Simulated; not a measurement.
C12H9NO2Te: results and run times by method

C12H9NO2Te (SMILES COc1ccc2[te]c3cc(O)ccc3c2n1) has 25 atoms, and is taken here as neutral and with spin multiplicity 1. A run at the r²SCAN-D4/def2-SVP level (281 basis functions) finished in 5.7 s, on 8 threads of an Intel Xeon Platinum 8259CL (Cascade Lake). Every run below took under ten seconds.

Neighbour distances include: C–Te 2.10 to 2.11 Å, C–O 1.35 to 1.41 Å, C–N 1.32 to 1.33 Å, C–C 1.37 to 1.44 Å. Single points, run with an electronic-structure code. Each one ran with 8 threads of an Intel Xeon Platinum 8259CL (Cascade Lake).

Method     Basis                     Energy (hartree)  HOMO–LUMO gap (eV)  Wall time  Notes
r²SCAN-D4  def2-SVP (281 functions)  −935.17912        3.24                5.7 s      no search from other starts; core potential
HF         STO-3G (111 functions)    −7202.66854       –                   2.1 s

No cost ratio is given, since the runs differ in settings.

The r²SCAN-D4/def2-SVP run was launched with:
    dft run input.yaml --threads 8 --pin off --max-ram 20880MiB --events-out events.jsonl --progress --plain --runs-dir runs

Each time is the wall time of a single run on a shared host, where other jobs can slow it. The program was a development build of December 2026, and later builds may differ in speed. Unless noted, its times include a search for a lower state from other starts. Results belong to these settings; their convergence is not shown here.
